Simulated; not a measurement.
# Timings for InBGeH4Cl: HF and r²SCAN

InBGeH4Cl has 8 atoms, and is taken here with a charge of +1 and with spin multiplicity 1. A run at the r²SCAN-D4/def2-SVP level (110 basis functions) finished in 1.1 s, on 2 threads of an Intel Xeon 6975P-C (Granite Rapids). Every run below took under ten seconds.

Neighbour distances include: In–Cl 3.01 Å, Ge–Cl 2.56 Å, B–Cl 1.69 Å, Ge–H 1.70 Å. Single points, run with an electronic-structure code. Each one ran with 2 threads of an Intel Xeon 6975P-C (Granite Rapids).

| Method | Basis | Energy (hartree) | HOMO–LUMO gap (eV) | Wall time | Notes |
| --- | --- | --- | --- | --- | --- |
| r²SCAN-D4 | def2-SVP (110 functions) | −2753.92966 | 3.71 | 1.1 s | no search from other starts; core potential |
| HF | STO-3G (63 functions) | −8215.68647 | – | 0.50 s |  |

No ratio is drawn from the two times, since the runs differ in settings.

The r²SCAN-D4/def2-SVP run was launched with `dft run input.yaml --threads 2 --pin off --max-ram 4350MiB --events-out events.jsonl --progress --plain --runs-dir runs`.

Times are wall-clock times, each measured once on a shared host, where other jobs can slow it. The times of the program are those of a development build of December 2026. Unless noted, its times include a search for a lower state from other starts. Results belong to these settings; their convergence is not shown here.
